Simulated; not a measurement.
# Ge54H at 3 levels of theory: results, times and hardware

The system is a supercell of composition Ge54H with a charge of +1 per cell. A run at the HSE06 level (55 atoms, 1×1×1 shifted k mesh) needed 38 s, on one NVIDIA H100 GPU and 2 threads of an AMD EPYC 7R13 (Zen 3).

Cell: 55 atoms, edges of 12.032 Å, angles of 60°, 22.40 Å³ per atom. Single points with forces, computed with an electronic-structure code. Settings: no spin polarisation. Each run used one NVIDIA H100 GPU and 2 threads of an AMD EPYC 7R13 (Zen 3).
- PBE (plane waves to 420 eV with PAW (an earlier set); 2×2×2 shifted mesh): 6.8 s; no gap, largest force 0.575 eV/Å
- r²SCAN (plane waves to 500 eV with PAW (an earlier set); 1×1×1 shifted mesh): 3.5 s; gap 0.27 eV, largest force 0.300 eV/Å
- HSE06 (plane waves to 420 eV with PAW (an earlier set); 1×1×1 shifted mesh): 38 s; largest force 0.402 eV/Å

No ratio to PBE is drawn for r²SCAN or HSE06, since the runs differ in settings. At one k point in this cell, the results of HSE06 may be off. A busy host probably lengthened the run of HSE06.

Times are wall-clock times, each measured once on a host shared with other jobs, which makes it rough. Other jobs may have used the GPU too. The times of the program are those of a development build of December 2026. Gaps lie between the cell's highest filled and lowest empty level on the k mesh. The results hold for the settings shown, and need not be converged.
